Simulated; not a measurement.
# C2H7NO2: results and run times by method

C2H7NO2 has 12 atoms, and is taken here with a charge of +1 and with spin multiplicity 2. A run at the CCSD(T)/6-31G* level (84 basis functions) needed 88 s, on 4 threads of an Arm Neoverse V1.

Neighbour distances include: C–O 1.42 Å, C–N 1.44 Å, C–C 1.52 Å, O–H 0.96 Å. Single point, run with an electronic-structure code. Settings: 6-31G* (84 functions); unrestricted. CCSD(T) (5 frozen orbitals) took 88 s on 4 threads of an Arm Neoverse V1. Result: energy −284.45215 hartree, correlation energy −0.81904 hartree.

Another geometry was used too. Neighbour distances include: C–O 1.49 Å, C–N 1.51 Å, C–C 1.59 Å, O–H 1.01 Å. The geometry need not be a minimum. Single point with forces, run with an electronic-structure code. Settings: def2-TZVPP (253 functions); unrestricted. PBEsol took 15 s on 4 threads of an Arm Neoverse V1. Result: energy −284.00448 hartree.

The CCSD(T)/6-31G* run was launched with `dft run in.yaml --threads 4 --pin off --events-out ev --progress --plain --max-ram 10444MiB`.

Times are wall-clock times, each measured once on a host shared with other jobs, which makes it rough. The program was a development build of December 2026, and later builds may differ in speed. Unless noted, its times include a search for a lower state from other starts. Results belong to these settings; their convergence is not shown here.
